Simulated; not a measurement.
# How long does r²SCAN take for Ti8N5?

The system is a crystal of composition Ti8N5. A run at the r²SCAN level (13 atoms, 6×6×4 k mesh) took 39 s, on 4 threads of an Intel Xeon Platinum 8488C (Sapphire Rapids). Every run below took under a minute.

Cell: 13 atoms, space group P-4m2, edges of 4.188, 4.188 and 8.595 Å, angles of 90°, 11.60 Å³ per atom. Single points with forces, stress, Bader charges and fields on a grid, run with an electronic-structure code. Settings: plane waves to 500 eV with PAW; a 6×6×4 k mesh; no spin polarisation. Hardware for each run: 4 threads of an Intel Xeon Platinum 8488C (Sapphire Rapids).
- PBE: 36 s; no gap, pressure 1.0 GPa, largest force 0.114 eV/Å
- r²SCAN: 39 s; no gap, pressure −1.3 GPa, largest force 0.103 eV/Å

No ratio is drawn from the two times, since the runs differ in settings.

The r²SCAN run was launched with `dft run input.yaml --threads 4 --pin off --max-ram 8192MiB --backend cpu --events-out ev --progress --plain --runs-dir out`.

Each time is the wall time of a single run on a host shared with other jobs, which makes it rough. The program was a development build of December 2026, and later builds may differ in speed. The results hold for the settings shown, and need not be converged.
